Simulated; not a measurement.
# Timings for CH3BOSn: r²SCAN, CCSD(T) and more

CH3BOSn (SMILES [CH2]1[BH-]2[O+]=[Sn]12) has 7 atoms, and is taken here as neutral and with spin multiplicity 1. A run at the CCSD(T)/def2-TZVP level (161 basis functions) needed 61 s, on 2 threads of an Arm Neoverse V1. Every run below took under five minutes.

Neighbour distances include: Sn–O 2.09 Å, Sn–C 2.23 Å, B–Sn 2.52 Å, B–O 1.37 Å. Single points, run with an electronic-structure code. Settings: core potential. Each run used 2 threads of an Arm Neoverse V1.

| Method | Basis | Energy (hartree) | Correlation energy (hartree) | HOMO–LUMO gap (eV) | Dipole (D) | Wall time | Notes |
| --- | --- | --- | --- | --- | --- | --- | --- |
| PBE0 | def2-TZVPD (197 functions) | −354.22742 | – | 3.75 | 3.37 | 6.0 s | also forces |
| CCSD(T) | def2-TZVP (161 functions) | −353.45248 | −0.84497 | – | – | 61 s | 7 frozen orbitals |

No cost ratio is given, since the runs differ in settings.

Another geometry was used too. Neighbour distances include: Sn–O 2.13 Å, Sn–C 2.26 Å, B–Sn 2.64 Å, B–O 1.35 Å. Single point, computed with an electronic-structure code. Settings: def2-SVP (83 functions); no search from other starts; core potential. r²SCAN-D4 took 1.3 s on 2 threads of an Arm Neoverse V1. Result: energy −354.21217 hartree.

The CCSD(T)/def2-TZVP run was launched with `dft run input.yaml --threads 2 --pin off --max-ram 4350MiB --events-out events.jsonl --progress --plain --runs-dir runs`.

Times are wall-clock times, each measured once on a shared host, where other jobs can slow it. The times of the program are those of a development build of December 2026. Unless noted, its times include a search for a lower state from other starts. Results belong to these settings; their convergence is not shown here.
